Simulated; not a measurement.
# C5HSi: results and run times by method

C5HSi (SMILES C#CC#CC#[Si]) has 7 atoms, and is taken here as neutral and with spin multiplicity 2. A geometry optimisation at the B2PLYP/def2-TZVPP level (211 basis functions) took 3.4 min, on 4 threads of an Arm Neoverse V1. Every run below took under five minutes.

Neighbour distances at the start: Si–C 1.72 Å, C–C 1.25 to 1.34 Å, C–H 1.08 Å. Geometry optimisations, run with an electronic-structure code. Settings: unrestricted.

| Method | Basis | Energy (hartree) | Dipole (D) | Wall time | Hardware | Notes |
| --- | --- | --- | --- | --- | --- | --- |
| PBE-D4 | def2-SVP (93 functions) | −479.79503 | 1.19 | 20 s | 4 threads, Arm Neoverse N1 |  |
| r²SCAN-D4 | def2-TZVPP (211 functions) | −480.33938 | 0.97 | 96 s | 4 threads, Arm Neoverse V1 |  |
| HF | 6-31G* (96 functions) | −478.64624 | 1.64 | 27 s | 4 threads, Arm Neoverse N1 |  |
| B3LYP-D4 | def2-TZVPP (211 functions) | −480.51128 | 0.54 | 58 s | 4 threads, Arm Neoverse V1 |  |
| PBE0-D4 | def2-TZVPP (211 functions) | −480.11560 | 0.62 | 59 s | 4 threads, Arm Neoverse V2 |  |
| B2PLYP | def2-TZVPP (211 functions) | −480.18913 | – | 3.4 min | 4 threads, Arm Neoverse V1 | 10 frozen orbitals |

No ratio to PBE-D4/def2-SVP is drawn for the higher levels, since the runs differ in hardware and settings. ⟨S²⟩ of the unrestricted determinant reaches 2.29, against 0.75 for a pure spin state.

The B2PLYP/def2-TZVPP run was launched with `dft run input.yaml --threads 4 --pin off --max-ram 10240MiB --backend cpu --events-out ev --progress --plain --runs-dir out`.

Times are wall-clock times, each measured once on a host shared with other jobs, which makes it rough. The times of the program are those of a development build of December 2026. Unless noted, its times include a search for a lower state from other starts. The results hold for the settings shown, and need not be converged.
